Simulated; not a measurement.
# Be6S5: results and run times by method

Be6S5 has 11 atoms, and is taken here as neutral and with spin multiplicity 1. A run at the CCSD(T)/def2-SVP level (144 basis functions) finished in 40 s, on 4 threads of an Arm Neoverse V1, building on an earlier run.

Neighbour distances: Be–S 1.98 to 2.14 Å, Be–Be 2.12 to 2.37 Å. Single points, run with an electronic-structure code. Settings: no search from other starts. Each run used 4 threads of an Arm Neoverse V1.

| Method | Basis | Energy (hartree) | Correlation energy (hartree) | HOMO–LUMO gap (eV) | Dipole (D) | Wall time | Notes |
| --- | --- | --- | --- | --- | --- | --- | --- |
| PBE-D4 | def2-TZVP (299 functions) | −2079.01695 | – | 1.71 | 0.90 | 7.5 s | started from an earlier run; also forces |
| r²SCAN-D4 | def2-TZVP (299 functions) | −2079.85410 | – | 2.12 | – | 15 s | started from an earlier run |
| HF | STO-3G (75 functions) | −2053.28995 | – | 8.89 | – | 0.45 s |  |
| B3LYP-D4 | def2-TZVP (299 functions) | −2080.15768 | – | 3.10 | – | 13 s | started from an earlier run |
| HSE06-D4 | def2-TZVP (299 functions) | −2079.16911 | – | 2.60 | – | 14 s | started from an earlier run |
| PBE0-D4 | def2-TZVP (299 functions) | −2079.21457 | – | 3.34 | – | 15 s | started from an earlier run |
| MP2 | def2-TZVP (299 functions) | −2077.30850 | −1.27675 | – | – | 12 s | 25 frozen orbitals; started from an earlier run |
| CCSD(T) | def2-SVP (144 functions) | −2076.14216 | −0.90781 | – | – | 40 s | 25 frozen orbitals; started from an earlier run |

No ratio to PBE-D4/def2-TZVP is drawn for the higher levels, since the runs differ in settings.

The CCSD(T)/def2-SVP run was launched with `dft run in.yaml --threads 4 --pin off --events-out ev --progress --plain --max-ram 4787MiB`.

Times are wall-clock times, each measured once on a host shared with other jobs, which makes it rough. The program was a development build of December 2026, and later builds may differ in speed. The results hold for the settings shown, and need not be converged.
